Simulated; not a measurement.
# What HF and r²SCAN cost for BSi2F

BSi2F (SMILES B#[Si][Si]F) has 4 atoms, and is taken here as neutral and with spin multiplicity 3, which need not be its ground state. A run at the r²SCAN-D4/def2-SVP level (64 basis functions) needed 4.2 s, on 1 thread of an Intel Xeon Platinum 8259CL (Cascade Lake). Every run below took under ten seconds.

Neighbour distances: Si–Si 2.22 Å, Si–F 1.69 Å, B–Si 1.80 Å. Single points, computed with an electronic-structure code. Settings: unrestricted. Hardware for each run: 1 thread of an Intel Xeon Platinum 8259CL (Cascade Lake).
- r²SCAN-D4 (def2-SVP, 64 functions; no search from other starts): 4.2 s; energy −703.10543 hartree
- HF (STO-3G, 28 functions): 2.9 s; energy −693.34728 hartree

No ratio is drawn from the two times, since the runs differ in settings. ⟨S²⟩ of the unrestricted determinant reaches 2.57, against 2.00 for a pure spin state.

The r²SCAN-D4/def2-SVP run was launched with `dft run input.yaml --threads 1 --pin off --max-ram 2610MiB --events-out events.jsonl --progress --plain --runs-dir runs`.

Times are wall-clock times, each measured once on a shared host, where other jobs can slow it. The program was a development build of December 2026, and later builds may differ in speed. Unless noted, its times include a search for a lower state from other starts. Results belong to these settings; their convergence is not shown here.
